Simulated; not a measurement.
# CH6Ge2Si: results and run times by method

CH6Ge2Si (SMILES [CH2]1[SiH2][GeH]=[GeH]1) has 10 atoms, and is taken here as neutral and with spin multiplicity 1. A run at the r²SCAN-D4/def2-SVP level (126 basis functions) needed 3.3 s, on 2 threads of an Arm Neoverse V1.

Neighbour distances include: Ge–Ge 2.89 Å, Ge–Si 2.40 Å, Ge–C 1.98 Å, Si–C 1.94 Å. Single points, run with an electronic-structure code. Each one ran with 2 threads of an Arm Neoverse V1.
- r²SCAN-D4 (def2-SVP, 126 functions; no search from other starts): 3.3 s; energy −4484.44241 hartree
- HF (STO-3G, 56 functions): 0.42 s; energy −4429.89008 hartree

No cost ratio is given, since the runs differ in settings.

The r²SCAN-D4/def2-SVP run was launched with `dft run input.yaml --threads 2 --pin off --max-ram 4350MiB --events-out events.jsonl --progress --plain --runs-dir runs`.

Times are wall-clock times, each measured once on a shared host, where other jobs can slow it. The program was a development build of December 2026, and later builds may differ in speed. Unless noted, its times include a search for a lower state from other starts. Results belong to these settings; their convergence is not shown here.
